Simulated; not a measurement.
# Timings for Ge3Se: PBE, PBE0 and more

Ge3Se has 4 atoms, and is taken here with a charge of −1 and with spin multiplicity 2. A run at the PBE0-D4/def2-TZVPD level (219 basis functions) took 16 s, on 4 threads of an Arm Neoverse V1.

Neighbour distances: Ge–Se 2.45 to 2.79 Å, Ge–Ge 2.48 Å. Single points, computed with an electronic-structure code. Settings: def2-TZVPD (219 functions); unrestricted; no search from other starts. Each one ran with 4 threads of an Arm Neoverse V1.
- PBE-D4 (started from an earlier run): 8.5 s; energy −8631.42142 hartree
- r²SCAN-D4 (started from an earlier run): 16 s; energy −8632.66284 hartree
- PBE0-D4: 16 s; energy −8631.63928 hartree

No ratio to PBE-D4 is drawn for r²SCAN-D4 or PBE0-D4, because of different settings or a start from an earlier run. The highest filled level lies above zero in at least one run, where the extra charge is then held only by the finite basis.

The PBE0-D4 run was launched with `dft run in.yaml --threads 4 --pin off --events-out ev --progress --plain --max-ram 4787MiB`.

Times are wall-clock times, each measured once on a shared host, where other jobs can slow it. The times of the program are those of a development build of December 2026. Results belong to these settings; their convergence is not shown here.
